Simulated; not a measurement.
The cost of calculations on C6H11ClO2

C6H11ClO2 (SMILES COC(C)C(C)C(=O)Cl) has 20 atoms, and is taken here as neutral and with spin multiplicity 1. A run at the PBE0-D4/def2-TZVP level (351 basis functions) finished in 8.1 s, on 4 threads of an Intel Xeon Platinum 8488C (Sapphire Rapids).

Neighbour distances: C–Cl 1.77 Å, C–O 1.18 to 1.42 Å, C–C 1.50 to 1.54 Å, C–H 1.09 to 1.10 Å. Single points, run with an electronic-structure code. Hardware for each run: 4 threads of an Intel Xeon Platinum 8488C (Sapphire Rapids).

Method     Basis                     Energy (hartree)  Wall time  Notes
r²SCAN-D4  def2-SVP (185 functions)  −845.23336        1.7 s      no search from other starts
HF         STO-3G (60 functions)     −833.11053        0.30 s

No ratio is drawn from the two times, since the runs differ in settings.

Another geometry was used too. Neighbour distances: C–Cl 1.84 Å, C–O 1.18 to 1.42 Å, C–C 1.52 to 1.55 Å, C–H 1.10 to 1.11 Å. Single point, run with an electronic-structure code. Settings: def2-TZVP (351 functions). PBE0-D4 took 8.1 s on 4 threads of an Intel Xeon Platinum 8488C (Sapphire Rapids). Result: energy −845.48666 hartree.

The PBE0-D4/def2-TZVP run was launched with:
    dft run input.yaml --threads 4 --pin off --max-ram 8700MiB --events-out events.jsonl --progress --plain --runs-dir runs

Times are wall-clock times, each measured once on a shared host, where other jobs can slow it. The times of the program are those of a development build of December 2026. Unless noted, its times include a search for a lower state from other starts. The results hold for the settings shown, and need not be converged.
